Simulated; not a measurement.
# What PBE and RPA@PBE cost for C8H14Ga2

C8H14Ga2 has 24 atoms, and is taken here as neutral and with spin multiplicity 1. A run at the RPA@PBE/def2-SVP level (246 basis functions) needed 16 s, on 4 threads of an Arm Neoverse V2, building on an earlier run. Every run below took under a minute.

Neighbour distances: Ga–Ga 2.88 Å, Ga–C 1.98 to 2.13 Å, C–C 1.24 Å, C–H 1.08 to 1.11 Å. Single points, computed with an electronic-structure code. Settings: no search from other starts. Each run used 4 threads of an Arm Neoverse V2.

| Method | Basis | Energy (hartree) | Correlation energy (hartree) | HOMO–LUMO gap (eV) | Wall time | Notes |
| --- | --- | --- | --- | --- | --- | --- |
| PBE-D4 | def2-SVP (246 functions) | −4161.17103 | – | 4.18 | 4.0 s | started from an earlier run |
| r²SCAN-D4 | def2-TZVP (428 functions) | −4162.80831 | – | 4.53 | 16 s | started from an earlier run |
| HF | 6-31G (154 functions) | −4156.76316 | – | 12.79 | 2.6 s |  |
| B3LYP-D4 | 6-31G (154 functions) | −4162.33413 | – | 5.92 | 4.4 s |  |
| PBE0-D4 | def2-SVP (246 functions) | −4161.29561 | – | 6.23 | 8.5 s | started from an earlier run |
| MP2 | def2-SVP (246 functions) | −4158.30776 | −1.54247 | – | 9.0 s | 26 frozen orbitals; started from an earlier run |
| RPA@PBE | def2-SVP (246 functions) | −4159.08604 | −2.42939 | – | 16 s | 26 frozen orbitals; started from an earlier run |

With matching settings and hardware, B3LYP-D4/6-31G took about 1.7 times as long as HF/6-31G. No ratio to HF/6-31G is drawn for PBE0-D4/def2-SVP, MP2/def2-SVP or RPA@PBE/def2-SVP, since the runs differ in settings.

The RPA@PBE/def2-SVP run was launched with `dft run in.yaml --threads 4 --pin off --events-out ev --progress --plain --max-ram 6963MiB`.

Times are wall-clock times, each measured once on a shared host, where other jobs can slow it. The program was a development build of December 2026, and later builds may differ in speed. Results belong to these settings; their convergence is not shown here.
